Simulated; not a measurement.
# The cost of calculations on SiH3Se

SiH3Se has 5 atoms, and is taken here with a charge of −1 and with spin multiplicity 1. A run at the CCSD(T)/def2-TZVPPD level (156 basis functions) finished in 14 s, on 2 threads of an Arm Neoverse V1. Every run below took under a minute.

Neighbour distances: Si–Se 2.31 Å, Se–H 1.55 Å, Si–H 1.55 Å. Single points, computed with an electronic-structure code. Settings: def2-TZVPPD (156 functions). Hardware for each run: 2 threads of an Arm Neoverse V1.
- PBE-D4: 3.5 s; energy −2692.29033 hartree
- r²SCAN-D4: 7.0 s; energy −2692.75324 hartree
- B3LYP-D4: 2.8 s; energy −2692.86042 hartree
- PBE0-D4: 2.4 s; energy −2692.38644 hartree, HOMO–LUMO gap 2.14 eV
- ωB97M-V: 9.0 s; energy −2692.61646 hartree
- CCSD(T) (14 frozen orbitals): 14 s; energy −2690.90418 hartree, correlation energy −0.48643 hartree

On like hardware and at like settings, r²SCAN-D4 took about 2.0 times as long as PBE-D4, ωB97M-V about 2.6 times and CCSD(T) about 3.9 times. The highest filled level lies above zero in at least one run, where the extra charge is then held only by the finite basis.

The CCSD(T) run was launched with `dft run in.yaml --threads 2 --pin off --events-out ev --progress --plain --max-ram 4352MiB`.

Times are wall-clock times, each measured once on a host shared with other jobs, which makes it rough. The times of the program are those of a development build of December 2026. Unless noted, its times include a search for a lower state from other starts. The results hold for the settings shown, and need not be converged.
